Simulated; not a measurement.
# CH3BZn at 6 levels of theory: results, times and hardware

CH3BZn has 6 atoms, and is taken here as neutral and with spin multiplicity 1. A run at the CCSD(T)/def2-TZVPP level (168 basis functions) took 34 s, on 2 threads of an Arm Neoverse V2. Every run below took under a minute.

Neighbour distances: B–C 1.38 Å, C–H 1.09 Å, B–H 1.18 Å. No bond of normal length joins CH3B and Zn, which come within 3.57 Å. Single points, run with an electronic-structure code. Settings: def2-TZVPP (168 functions). Each one ran with 2 threads of an Arm Neoverse V2.

| Method | Energy (hartree) | Correlation energy (hartree) | HOMO–LUMO gap (eV) | Wall time | Notes |
| --- | --- | --- | --- | --- | --- |
| PBE-D4 | −1843.73563 | – | – | 1.7 s |  |
| r²SCAN-D4 | −1844.03427 | – | – | 3.8 s |  |
| B3LYP-D4 | −1844.17474 | – | – | 2.3 s |  |
| PBE0-D4 | −1843.76109 | – | 4.47 | 2.5 s |  |
| ωB97M-V | −1843.96513 | – | – | 8.0 s |  |
| CCSD(T) | −1842.81392 | −0.76074 | – | 34 s | 11 frozen orbitals |

With matching settings and hardware, r²SCAN-D4 took about 2.2 times as long as PBE-D4, ωB97M-V about 4.7 times and CCSD(T) about 20 times.

The CCSD(T) run was launched with `dft run in.yaml --threads 2 --pin off --events-out ev --progress --plain --max-ram 4352MiB`.

Times are wall-clock times, each measured once on a shared host, where other jobs can slow it. The times of the program are those of a development build of December 2026. Unless noted, its times include a search for a lower state from other starts. Results belong to these settings; their convergence is not shown here.
